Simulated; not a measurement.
What PBE and CCSD(T) cost for CH5FOSSi2

CH5FOSSi2 (SMILES FC1O[SiH2]S[SiH2]1) has 11 atoms, and is taken here as neutral and with spin multiplicity 1. A run at the CCSD(T)/def2-TZVPP level (289 basis functions) took 3.9 min, on 4 threads of an Intel Xeon Platinum 8488C (Sapphire Rapids).

Neighbour distances include: Si–S 2.13 to 2.14 Å, Si–O 1.66 Å, Si–C 1.93 Å, C–F 1.39 Å. Single points, run with an electronic-structure code. Hardware for each run: 4 threads of an Intel Xeon Platinum 8488C (Sapphire Rapids).

Method     Basis                       Energy (hartree)  Correlation energy (hartree)  HOMO–LUMO gap (eV)  Dipole (D)  Wall time  Notes
PBE-D4     def2-TZVPP (289 functions)  −1192.88608       –                             5.07                1.12        2.5 s      also forces
r²SCAN-D4  def2-TZVPP (289 functions)  −1193.39800       –                             5.70                1.20        4.1 s      also forces
B3LYP-D4   def2-TZVPP (289 functions)  −1193.64958       –                             6.73                1.25        5.5 s      also forces
PBE0-D4    def2-TZVPP (289 functions)  −1192.97885       –                             7.15                –           3.5 s
ωB97X-V    def2-TZVPP (289 functions)  −1193.35475       –                             11.54               –           9.5 s
B2PLYP     def2-TZVPP (289 functions)  −1193.06772       –                             –                   –           7.5 s      18 frozen orbitals
MP2        def2-QZVPP (531 functions)  −1191.87856       −1.14187                      –                   –           38 s       18 frozen orbitals
CCSD(T)    def2-TZVPP (289 functions)  −1191.84355       −1.14570                      –                   –           3.9 min    18 frozen orbitals

On like hardware and at like settings, r²SCAN-D4/def2-TZVPP took about 1.6 times as long as PBE-D4/def2-TZVPP, and B3LYP-D4/def2-TZVPP about 2.2 times. No ratio to PBE-D4/def2-TZVPP is drawn for the other higher levels, since the runs differ in settings.

The CCSD(T)/def2-TZVPP run was launched with:
    dft run in.yaml --threads 4 --pin off --events-out ev --progress --plain --max-ram 10444MiB

Each time is the wall time of a single run on a shared host, where other jobs can slow it. The times of the program are those of a development build of December 2026. Unless noted, its times include a search for a lower state from other starts. The results hold for the settings shown, and need not be converged.
